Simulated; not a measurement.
# Timings for C3H13NOSi: PBE, CCSD(T) and more

C3H13NOSi has 19 atoms, and is taken here as neutral and with spin multiplicity 1. A run at the CCSD(T)/def2-TZVPP level needed 5.0 min, on 8 threads of an Intel Xeon 6975P-C (Granite Rapids). Every run below took under ten minutes.

Neighbour distances include: Si–N 1.74 Å, C–O 1.40 Å, C–N 1.43 to 1.44 Å, Si–H 1.49 to 1.50 Å. No bond of normal length joins C2H9NSi and CH4O, which come within 2.30 Å. Single points, computed with an electronic-structure code. Settings: def2-TZVPP.

| Method | Energy (hartree) | Dipole (D) | Wall time | Hardware | Notes |
| --- | --- | --- | --- | --- | --- |
| LDA | −538.37252 | 2.30 | 2.1 s | 8 threads, Arm Neoverse V1 | also forces |
| PBE-D4 | −541.23644 | 2.26 | 3.1 s | 8 threads, Arm Neoverse V1 | also forces |
| B97M-V | −541.59883 | 2.34 | 12 s | 8 threads, Arm Neoverse V1 | also forces |
| r²SCAN-D4 | −541.53162 | 2.32 | 5.5 s | 8 threads, Arm Neoverse V1 | also forces |
| B3LYP-D4 | −541.76421 | 2.32 | 6.3 s | 8 threads, Arm Neoverse V1 | also forces |
| PBE0-D4 | −541.29392 | 2.33 | 6.0 s | 8 threads, Arm Neoverse V1 | also forces |
| ωB97M-V | −541.55085 | 2.37 | 14 s | 8 threads, Arm Neoverse V1 | also forces |
| PBE-QIDH | −541.16728 | – | 8.2 s | 8 threads, Arm Neoverse V1 |  |
| MP2 | −540.64577 | – | 5.9 s | 8 threads, Arm Neoverse V1 |  |
| CCSD(T) | −540.75914 | – | 5.0 min | 8 threads, Intel Xeon 6975P-C (Granite Rapids) |  |

On like hardware and at like settings, r²SCAN-D4 took about 1.8 times as long as PBE-D4, and ωB97M-V about 4.6 times. No ratio to PBE-D4 is drawn for PBE-QIDH, MP2 or CCSD(T), since the runs differ in hardware or settings.

The CCSD(T) run was launched with `dft run input.yaml --threads 8 --pin off --max-ram 18432MiB --backend cpu --events-out ev --progress --plain --runs-dir out`.

Each time is the wall time of a single run on a shared host, where other jobs can slow it. The times of the program are those of a development build of December 2026. Unless noted, its times include a search for a lower state from other starts. Results belong to these settings; their convergence is not shown here.
